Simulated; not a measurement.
# The cost of calculations on NaSrI3

The system is a crystal of composition NaSrI3. A relaxation of cell and atoms at the r²SCAN+rVV10 level (10 atoms, 4×4×4 k mesh) finished in 2.1 min, on 4 threads of an Intel Xeon Platinum 8488C (Sapphire Rapids). Every run below took under five minutes.

Starting cell: 10 atoms, space group R3c, edges of 8.652 Å, angles of 55.6°, 41.15 Å³ per atom. Relaxation of cell and atoms, run with an electronic-structure code. Settings: plane waves to 500 eV with PAW; a 4×4×4 k mesh; no spin polarisation. r²SCAN+rVV10 took 2.1 min on 4 threads of an Intel Xeon Platinum 8488C (Sapphire Rapids). Result: relaxed volume 41.33 Å³/atom, gap 4.65 eV.

Starting cell: 10 atoms, space group R3c, edges of 8.573 Å, angles of 58.7°, 43.26 Å³ per atom. Relaxation of cell and atoms, run with an electronic-structure code. Settings: plane waves to 420 eV with PAW; a 4×4×4 k mesh; no spin polarisation. PBEsol took 63 s on 4 threads of an Intel Xeon Platinum 8488C (Sapphire Rapids). Result: relaxed volume 41.15 Å³/atom, gap 3.89 eV.

The r²SCAN+rVV10 run was launched with `dft run input.yaml --threads 4 --pin off --max-ram 4608MiB --backend cpu --events-out ev --progress --plain --runs-dir out`.

Times are wall-clock times, each measured once on a host shared with other jobs, which makes it rough. The times of the program are those of a development build of December 2026. Gaps are read on the k mesh, which can miss the band edges. The results hold for the settings shown, and need not be converged.
